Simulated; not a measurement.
# How long does r²SCAN take for GaSi2H7?

GaSi2H7 has 10 atoms, and is taken here as neutral and with spin multiplicity 1. A run at the r²SCAN-D4/def2-SVP level (103 basis functions) needed 1.4 s, on 2 threads of an AMD EPYC 7R43 (Zen 3). Every run below took under ten seconds.

Neighbour distances: Ga–Si 2.42 Å, Ga–H 1.63 to 1.64 Å, Si–H 1.46 to 1.52 Å. No bond of normal length joins GaSiH3 and SiH4, which come within 2.93 Å. Single points, computed with an electronic-structure code. Each one ran with 2 threads of an AMD EPYC 7R43 (Zen 3).
- r²SCAN-D4 (def2-SVP, 103 functions; no search from other starts): 1.4 s; energy −2507.41964 hartree, HOMO–LUMO gap 1.33 eV
- HF (STO-3G, 43 functions): 0.38 s; energy −2476.02210 hartree

No cost ratio is given, since the runs differ in settings.

The r²SCAN-D4/def2-SVP run was launched with `dft run input.yaml --threads 2 --pin off --max-ram 4350MiB --events-out events.jsonl --progress --plain --runs-dir runs`.

Times are wall-clock times, each measured once on a host shared with other jobs, which makes it rough. The times of the program are those of a development build of December 2026. Unless noted, its times include a search for a lower state from other starts. The results hold for the settings shown, and need not be converged.
